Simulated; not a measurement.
# Timings for SrO2: PBE, CCSD(T) and more

SrO2 has 3 atoms, and is taken here with a charge of +1 and with spin multiplicity 2. A run at the CCSD(T)/def2-TZVPP level (102 basis functions) needed 6.0 s, on 4 threads of an Arm Neoverse V1, building on an earlier run. Every run below took under ten seconds.

Neighbour distances: Sr–O 2.11 Å, O–O 1.52 Å. Single points, run with an electronic-structure code. Settings: unrestricted; core potential. Each run used 4 threads of an Arm Neoverse V1.
- PBE-D4 (def2-TZVP, 95 functions; no search from other starts; started from an earlier run): 0.95 s; energy −180.78051 hartree
- r²SCAN-D4 (def2-TZVP, 95 functions; no search from other starts; started from an earlier run): 1.8 s; energy −180.86759 hartree
- PBE0-D4 (def2-TZVP, 95 functions): 1.2 s; energy −180.75053 hartree
- CCSD(T) (def2-TZVPP, 102 functions; 2 frozen orbitals; no search from other starts; started from an earlier run): 6.0 s; energy −180.54735 hartree, correlation energy −0.69747 hartree

No ratio to PBE-D4/def2-TZVP is drawn for r²SCAN-D4/def2-TZVP, PBE0-D4/def2-TZVP or CCSD(T)/def2-TZVPP, because of different settings or a start from an earlier run. The T1 diagnostic reaches 0.066, so coupled cluster is less dependable here than usual.

The CCSD(T)/def2-TZVPP run was launched with `dft run in.yaml --threads 4 --pin off --events-out ev --progress --plain --max-ram 3916MiB`.

Times are wall-clock times, each measured once on a host shared with other jobs, which makes it rough. The times of the program are those of a development build of December 2026. Unless noted, its times include a search for a lower state from other starts. Results belong to these settings; their convergence is not shown here.
